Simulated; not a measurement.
# What PBE and CCSD(T) cost for CH2O2Te

CH2O2Te (SMILES O=C=O.[TeH2]) has 6 atoms, and is taken here as neutral and with spin multiplicity 1. A run at the CCSD(T)/def2-TZVPPD level (210 basis functions) took 91 s, on 4 threads of an Arm Neoverse V2. Every run below took under five minutes.

Neighbour distances: C–O 1.16 Å, Te–H 1.66 Å. No bond of normal length joins CO2 and H2Te, which come within 3.76 Å. Single points, run with an electronic-structure code. Settings: core potential. Each one ran with 4 threads of an Arm Neoverse V2.

| Method | Basis | Energy (hartree) | Correlation energy (hartree) | HOMO–LUMO gap (eV) | Wall time | Notes |
| --- | --- | --- | --- | --- | --- | --- |
| BLYP-D4 | def2-TZVPPD (210 functions) | −457.81883 | – | – | 1.4 s |  |
| PBE-D4 | def2-TZVPPD (210 functions) | −457.68369 | – | – | 1.4 s |  |
| B97M-V | def2-TZVPPD (210 functions) | −457.83252 | – | – | 4.9 s |  |
| r²SCAN-D4 | def2-TZVPPD (210 functions) | −457.89676 | – | – | 2.4 s |  |
| B3LYP-D4 | def2-TZVPPD (210 functions) | −457.98316 | – | – | 1.9 s |  |
| HSE06-D4 | def2-TZVPPD (210 functions) | −457.68055 | – | – | 1.7 s |  |
| PBE0-D4 | def2-TZVPPD (210 functions) | −457.69107 | – | 5.89 | 1.7 s |  |
| B2PLYP | def2-TZVPPD (210 functions) | −457.58598 | – | – | 3.4 s | 7 frozen orbitals |
| MP2 | def2-QZVPPD (352 functions) | −457.16561 | −1.28540 | – | 7.5 s | 7 frozen orbitals |
| CCSD(T) | def2-TZVPPD (210 functions) | −456.97251 | −1.10172 | – | 91 s | 7 frozen orbitals |

At the same numerical settings on the same kind of machine, PBE0-D4/def2-TZVPPD took about 1.2 times as long as PBE-D4/def2-TZVPPD, B2PLYP/def2-TZVPPD about 2.4 times and CCSD(T)/def2-TZVPPD about 65 times. No ratio to PBE-D4/def2-TZVPPD is drawn for MP2/def2-QZVPPD, since the runs differ in settings.

The CCSD(T)/def2-TZVPPD run was launched with `dft run in.yaml --threads 4 --pin off --events-out ev --progress --plain --max-ram 9574MiB`.

Each time is the wall time of a single run on a shared host, where other jobs can slow it. The times of the program are those of a development build of December 2026. Unless noted, its times include a search for a lower state from other starts. The results hold for the settings shown, and need not be converged.
